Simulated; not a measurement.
# What LDA and CCSD(T) cost for CH7BSi2

CH7BSi2 (SMILES [SiH3]C1B[SiH2]1) has 11 atoms, and is taken here as neutral and with spin multiplicity 1. A run at the CCSD(T)/def2-TZVPP level (244 basis functions) needed 11 min, on 2 threads of an Arm Neoverse V1.

Neighbour distances include: Si–C 1.87 to 1.92 Å, B–Si 1.94 Å, B–C 1.51 Å, Si–H 1.48 to 1.49 Å. Single points, computed with an electronic-structure code. Each one ran with 2 threads of an Arm Neoverse V1.

| Method | Basis | Energy (hartree) | Correlation energy (hartree) | HOMO–LUMO gap (eV) | Dipole (D) | Wall time | Notes |
| --- | --- | --- | --- | --- | --- | --- | --- |
| LDA | def2-TZVPP (244 functions) | −643.09865 | – | 2.79 | – | 2.4 s |  |
| BLYP-D4 | def2-TZVPP (244 functions) | −646.08566 | – | 2.96 | – | 4.2 s |  |
| B97M-V | def2-TZVPP (244 functions) | −645.98984 | – | 3.39 | – | 18 s |  |
| r²SCAN-D4 | def2-TZVPP (244 functions) | −646.02481 | – | 3.38 | 0.62 | 10 s | also forces |
| BHLYP-D4 | def2-TZVPP (244 functions) | −646.09139 | – | 6.88 | – | 6.5 s |  |
| HSE06-D4 | def2-TZVPP (244 functions) | −645.77516 | – | 4.12 | – | 6.5 s |  |
| PBE0-D4 | def2-TZVPP (244 functions) | −645.79386 | – | 4.89 | – | 6.0 s |  |
| PBE-QIDH | def2-TZVPP (244 functions) | −645.60409 | – | – | – | 12 s | 12 frozen orbitals |
| MP2 | pcseg-2 (226 functions) | −644.96103 | −0.50868 | – | – | 4.7 s | 12 frozen orbitals |
| RPA@PBE | def2-TZVPP (244 functions) | −645.37712 | −0.96775 | – | – | 9.5 s | 12 frozen orbitals |
| CCSD(T) | def2-TZVPP (244 functions) | −645.06181 | −0.60000 | – | – | 11 min | 12 frozen orbitals |

With matching settings and hardware, PBE-QIDH/def2-TZVPP took about 5.1 times as long as LDA/def2-TZVPP, RPA@PBE/def2-TZVPP about 4.0 times and CCSD(T)/def2-TZVPP about 290 times. No ratio to LDA/def2-TZVPP is drawn for r²SCAN-D4/def2-TZVPP or MP2/pcseg-2, since the runs differ in settings.

The CCSD(T)/def2-TZVPP run was launched with `dft run in.yaml --threads 2 --pin off --events-out ev --progress --plain --max-ram 4352MiB`.

Times are wall-clock times, each measured once on a host shared with other jobs, which makes it rough. The times of the program are those of a development build of December 2026. Unless noted, its times include a search for a lower state from other starts. The results hold for the settings shown, and need not be converged.
